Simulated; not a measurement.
# The cost of calculations on C3H6B2

C3H6B2 has 11 atoms, and is taken here with a charge of −1 and with spin multiplicity 2. A run at the PBE0-DH/x2c-TZVPPall level (239 basis functions) took 21 s, on 2 threads of an AMD EPYC 7B13 (Zen 3). Every run below took under a minute.

Neighbour distances: C–C 1.36 Å, B–C 1.44 to 1.56 Å, C–H 1.08 to 1.10 Å, B–H 1.18 to 1.20 Å. Single points, run with an electronic-structure code. Settings: unrestricted. Hardware for each run: 2 threads of an AMD EPYC 7B13 (Zen 3).

| Method | Basis | Energy (hartree) | Wall time | Notes |
| --- | --- | --- | --- | --- |
| ωB97M-V | STO-3G (31 functions) | −165.33241 | 7.0 s | also forces |
| PBE0-DH | x2c-TZVPPall (239 functions) | −167.44413 | 21 s | 5 frozen orbitals |

No ratio is drawn from the two times, since the runs differ in settings.

The PBE0-DH/x2c-TZVPPall run was launched with `dft run in.yaml --threads 2 --pin off --events-out ev --progress --plain --max-ram 4352MiB`.

Each time is the wall time of a single run on a host shared with other jobs, which makes it rough. The times of the program are those of a development build of December 2026. Unless noted, its times include a search for a lower state from other starts. Results belong to these settings; their convergence is not shown here.
